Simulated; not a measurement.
# Zn16Sn8O31 at 2 levels of theory: results, times and hardware

The system is a supercell of composition Zn16Sn8O31 with a charge of +2 per cell. A run at the HSE06 level (55 atoms, 1×1×1 k mesh) took 8.5 s, on one NVIDIA H100 GPU and 2 threads of an AMD EPYC 7R13 (Zen 3). Every run below took under ten seconds.

Cell: 55 atoms, edges of 8.654, 8.654 and 8.672 Å, angles of 90°, 90° and 87.7°, 11.80 Å³ per atom. Single points with forces, run with an electronic-structure code. Settings: plane waves to 420 eV with PAW (an earlier set); no spin polarisation. Hardware for each run: one NVIDIA H100 GPU and 2 threads of an AMD EPYC 7R13 (Zen 3).
- PBEsol (1×1×1 shifted mesh): 1.9 s; gap 1.51 eV, largest force 0.100 eV/Å
- HSE06 (1×1×1 mesh): 8.5 s; gap 2.30 eV, largest force 0.526 eV/Å

No ratio is drawn from the two times, since the runs differ in settings.

Times are wall-clock times, each measured once on a shared host, where other jobs can slow it. Other jobs may have used the GPU too. The program was a development build of December 2026, and later builds may differ in speed. Gaps lie between the cell's highest filled and lowest empty level on the k mesh. The 1×1×1 mesh is coarse, and a denser one would cost more. Results belong to these settings; their convergence is not shown here.
